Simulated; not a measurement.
# The cost of calculations on C4H13BN2

C4H13BN2 has 20 atoms, and is taken here as neutral and with spin multiplicity 1. A run at the CCSD(T)/def2-TZVPP level needed 17 s, on one NVIDIA H100 GPU and 4 threads of an AMD EPYC 7R13 (Zen 3).

Neighbour distances: C–N 1.44 Å, B–N 1.42 Å, C–H 1.10 to 1.11 Å, B–H 1.22 Å. Single points, computed with an electronic-structure code. Settings: def2-TZVPP.

| Method | Energy (hartree) | Dipole (D) | Wall time | Hardware | Notes |
| --- | --- | --- | --- | --- | --- |
| LDA | −292.06786 | 1.15 | 3.0 s | 8 threads, AMD EPYC 7R43 (Zen 3) | also forces |
| PBE-D4 | −294.37208 | 1.11 | 6.7 s | 8 threads, AMD EPYC 7R43 (Zen 3) | also forces |
| B97M-V | −294.75866 | 1.08 | 20 s | 8 threads, AMD EPYC 7R43 (Zen 3) | also forces |
| r²SCAN-D4 | −294.58492 | 1.09 | 7.2 s | 8 threads, AMD EPYC 7R43 (Zen 3) | also forces |
| B3LYP-D4 | −294.80711 | 1.06 | 9.5 s | 8 threads, AMD EPYC 7R43 (Zen 3) | also forces |
| PBE0-D4 | −294.41442 | 1.07 | 13 s | 8 threads, AMD EPYC 7R43 (Zen 3) | also forces |
| ωB97M-V | −294.60999 | 1.06 | 20 s | 8 threads, AMD EPYC 7R43 (Zen 3) | also forces |
| B2PLYP | −294.49433 | – | 15 s | 8 threads, AMD EPYC 7R43 (Zen 3) |  |
| MP2 | −294.01143 | – | 11 s | 8 threads, AMD EPYC 7R43 (Zen 3) |  |
| CCSD(T) | −294.13024 | – | 17 s | 1 × NVIDIA H100 + 4 threads, AMD EPYC 7R13 (Zen 3) |  |

At the same numerical settings on the same kind of machine, r²SCAN-D4 took about 1.1 times as long as PBE-D4, and ωB97M-V about 3.0 times. No ratio to PBE-D4 is drawn for B2PLYP, MP2 or CCSD(T), since the runs differ in hardware or settings.

The MP2 run was launched with `dft run input.yaml --threads 8 --pin off --max-ram 18432MiB --backend cpu --events-out ev --progress --plain --runs-dir out`.

Each time is the wall time of a single run on a shared host, where other jobs can slow it. Other jobs may have used the GPU too. The program was a development build of December 2026, and later builds may differ in speed. Unless noted, its times include a search for a lower state from other starts. Results belong to these settings; their convergence is not shown here.
